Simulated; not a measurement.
# What PBE and RPA@PBE cost for Ti2Al

Ti2Al has 3 atoms, and is taken here with a charge of −1 and with spin multiplicity 3, which need not be its ground state. A run at the RPA@PBE/def2-TZVPD level (139 basis functions) took 5.5 s, on 4 threads of an AMD EPYC 7B13 (Zen 3), building on an earlier run. Every run below took under a minute.

Neighbour distances: Ti–Ti 2.05 Å, Ti–Al 2.63 to 2.64 Å. Single points, computed with an electronic-structure code. Settings: unrestricted; no search from other starts. Hardware for each run: 4 threads of an AMD EPYC 7B13 (Zen 3).

| Method | Basis | Energy (hartree) | Correlation energy (hartree) | Wall time | Notes |
| --- | --- | --- | --- | --- | --- |
| PBE-D4 | def2-TZVPD (139 functions) | −1940.69349 | – | 7.0 s | started from an earlier run |
| revPBE-D4 | def2-TZVPD (139 functions) | −1941.02056 | – | 7.0 s | started from an earlier run |
| r²SCAN-D4 | def2-TZVPD (139 functions) | −1941.14837 | – | 32 s | started from an earlier run |
| HF | STO-3G (45 functions) | −1917.98465 | – | 0.60 s |  |
| B3LYP-D4 | def2-TZVPD (139 functions) | −1941.27885 | – | 10 s | started from an earlier run |
| PBE0-D4 | def2-TZVPD (139 functions) | −1940.70123 | – | 11 s | started from an earlier run |
| ωB97M-V | def2-TZVPD (139 functions) | −1941.05647 | – | 48 s | started from an earlier run |
| RPA@PBE | def2-TZVPD (139 functions) | −1939.72382 | −1.35315 | 5.5 s | 15 frozen orbitals; started from an earlier run |

No ratio to PBE-D4/def2-TZVPD is drawn for the higher levels, because of a start from an earlier run. The highest filled level lies above zero in at least one run, where the extra charge is then held only by the finite basis. ⟨S²⟩ of the unrestricted determinant reaches 2.75, against 2.00 for a pure spin state.

The RPA@PBE/def2-TZVPD run was launched with `dft run in.yaml --threads 4 --pin off --events-out ev --progress --plain --max-ram 3916MiB`.

Times are wall-clock times, each measured once on a shared host, where other jobs can slow it. The program was a development build of December 2026, and later builds may differ in speed. Results belong to these settings; their convergence is not shown here.
